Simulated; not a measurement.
CH3GeTe at 3 levels of theory: results, times and hardware

CH3GeTe (SMILES [CH2]1[Ge+]=[TeH]1) has 6 atoms, and is taken here with a charge of +1 and with spin multiplicity 1. A run at the CCSD(T)/def2-TZVP level (147 basis functions) needed 50 s, on 2 threads of an Arm Neoverse V1.

Neighbour distances include: Ge–Te 2.70 Å, C–Te 2.22 Å, Ge–C 1.98 Å, Te–H 1.63 Å. Single points, computed with an electronic-structure code. Hardware for each run: 2 threads of an Arm Neoverse V1.

Method     Basis                    Energy (hartree)  Wall time  Notes
r²SCAN-D4  def2-SVP (87 functions)  −2384.41513       1.7 s      no search from other starts; core potential
HF         STO-3G (53 functions)    −8637.82998       0.44 s

No cost ratio is given, since the runs differ in settings.

Another geometry was used too. Neighbour distances include: Ge–Te 2.83 Å, C–Te 2.25 Å, Ge–C 2.00 Å, Te–H 1.69 Å. Single point, run with an electronic-structure code. Settings: def2-TZVP (147 functions); core potential. CCSD(T) (14 frozen orbitals) took 50 s on 2 threads of an Arm Neoverse V1. Result: energy −2382.58346 hartree, correlation energy −0.86157 hartree.

The CCSD(T)/def2-TZVP run was launched with:
    dft run input.yaml --threads 2 --pin off --max-ram 4350MiB --events-out events.jsonl --progress --plain --runs-dir runs

Times are wall-clock times, each measured once on a host shared with other jobs, which makes it rough. The times of the program are those of a development build of December 2026. Unless noted, its times include a search for a lower state from other starts. The results hold for the settings shown, and need not be converged.
